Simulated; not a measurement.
# AlSiH3ClF at 6 levels of theory: results, times and hardware

AlSiH3ClF has 7 atoms, and is taken here as neutral and with spin multiplicity 1. A run at the CCSD(T)/def2-TZVPP level (199 basis functions) took 69 s, on 2 threads of an Arm Neoverse V1. Every run below took under five minutes.

Neighbour distances include: Al–Cl 2.71 Å, Al–Si 2.40 Å, Si–F 1.62 Å, Cl–H 1.28 Å. Single points, run with an electronic-structure code. Settings: def2-TZVPP (199 functions). Each run used 2 threads of an Arm Neoverse V1.

| Method | Energy (hartree) | Correlation energy (hartree) | HOMO–LUMO gap (eV) | Wall time | Notes |
| --- | --- | --- | --- | --- | --- |
| PBE-D4 | −1093.27331 | – | – | 2.5 s |  |
| r²SCAN-D4 | −1093.70813 | – | – | 5.0 s |  |
| B3LYP-D4 | −1093.90679 | – | – | 3.1 s |  |
| PBE0-D4 | −1093.35306 | – | 3.30 | 3.6 s |  |
| ωB97M-V | −1093.74035 | – | – | 12 s |  |
| CCSD(T) | −1092.31301 | −0.72579 | – | 69 s | 16 frozen orbitals |

With matching settings and hardware, r²SCAN-D4 took about 2.0 times as long as PBE-D4, ωB97M-V about 4.9 times and CCSD(T) about 28 times.

The CCSD(T) run was launched with `dft run in.yaml --threads 2 --pin off --events-out ev --progress --plain --max-ram 4352MiB`.

Each time is the wall time of a single run on a host shared with other jobs, which makes it rough. The times of the program are those of a development build of December 2026. Unless noted, its times include a search for a lower state from other starts. Results belong to these settings; their convergence is not shown here.
